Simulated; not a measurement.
# C3H8N2: results and run times by method

C3H8N2 (SMILES CN=C(C)N) has 13 atoms, and is taken here as neutral and with spin multiplicity 1. A run at the CCSD(T)/def2-TZVPP level (267 basis functions) finished in 3.5 min, on 4 threads of an Arm Neoverse V1. Every run below took under five minutes.

Neighbour distances: C–N 1.27 to 1.44 Å, C–C 1.50 Å, N–H 1.01 Å, C–H 1.09 to 1.10 Å. Single points, computed with an electronic-structure code. Hardware for each run: 4 threads of an Arm Neoverse V1.

| Method | Basis | Energy (hartree) | Correlation energy (hartree) | HOMO–LUMO gap (eV) | Dipole (D) | Wall time | Notes |
| --- | --- | --- | --- | --- | --- | --- | --- |
| PBE-D4 | def2-TZVPP (267 functions) | −228.43607 | – | 5.13 | 2.38 | 2.7 s | also forces |
| r²SCAN-D4 | def2-TZVPP (267 functions) | −228.58844 | – | 5.61 | 2.46 | 4.9 s | also forces |
| B3LYP-D4 | def2-TZVPP (267 functions) | −228.74362 | – | 6.87 | 2.46 | 4.6 s | also forces |
| PBE0-D4 | def2-TZVPP (267 functions) | −228.45588 | – | 7.39 | – | 2.7 s |  |
| ωB97X-V | def2-TZVPP (267 functions) | −228.65154 | – | 11.65 | – | 7.5 s |  |
| B2PLYP | def2-TZVPP (267 functions) | −228.52238 | – | – | – | 6.5 s | 5 frozen orbitals |
| MP2 | def2-QZVPP (525 functions) | −228.23982 | −0.98974 | – | – | 28 s | 5 frozen orbitals |
| CCSD(T) | def2-TZVPP (267 functions) | −228.24551 | −1.00635 | – | – | 3.5 min | 5 frozen orbitals |

On like hardware and at like settings, r²SCAN-D4/def2-TZVPP took about 1.8 times as long as PBE-D4/def2-TZVPP, and B3LYP-D4/def2-TZVPP about 1.7 times. No ratio to PBE-D4/def2-TZVPP is drawn for the other higher levels, since the runs differ in settings.

The CCSD(T)/def2-TZVPP run was launched with `dft run in.yaml --threads 4 --pin off --events-out ev --progress --plain --max-ram 10444MiB`.

Each time is the wall time of a single run on a host shared with other jobs, which makes it rough. The program was a development build of December 2026, and later builds may differ in speed. Unless noted, its times include a search for a lower state from other starts. Results belong to these settings; their convergence is not shown here.
